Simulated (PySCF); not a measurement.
# The cost of calculations on C2H9GeOP

C2H9GeOP (SMILES CC[O][GeH2][PH2]) has 14 atoms, and is taken here as neutral and with spin multiplicity 1. An NMR calculation at the B3LYP/pcSseg-1 level (161 basis functions) took 27 s in PySCF, on 1 thread of an Arm Neoverse N1. Every run below took under a minute.

Neighbour distances include: Ge–P 2.31 Å, Ge–O 1.78 Å, C–O 1.41 Å, C–C 1.51 Å. NMR calculations, run with PySCF 2.14.0 (with in-house routines). Settings: pcSseg-1 (161 functions); density fitting.

| Method | Mean C shielding (ppm) | Mean H shielding (ppm) | HOMO–LUMO gap (eV) | Wall time | Hardware |
| --- | --- | --- | --- | --- | --- |
| BLYP | 128.9 | 28.47 | 5.41 | 36 s | 1 thread, Arm Neoverse N1 |
| PBE | 134.7 | 28.28 | 5.39 | 35 s | 1 thread, Arm Neoverse N1 |
| B3LYP | 134.5 | 28.58 | 7.33 | 27 s | 1 thread, Arm Neoverse N1 |
| PBE0 | 141.0 | 28.47 | 7.77 | 18 s | 1 thread, Arm Neoverse V1 |

On like hardware and at like settings, B3LYP took about 0.76 times as long as PBE. A ratio under one can come from fewer iterations or a quieter host. No ratio to PBE is drawn for PBE0, since the runs differ in hardware.

Each time is the wall time of a single run on a host shared with other jobs, which makes it rough. Results belong to these settings; their convergence is not shown here.
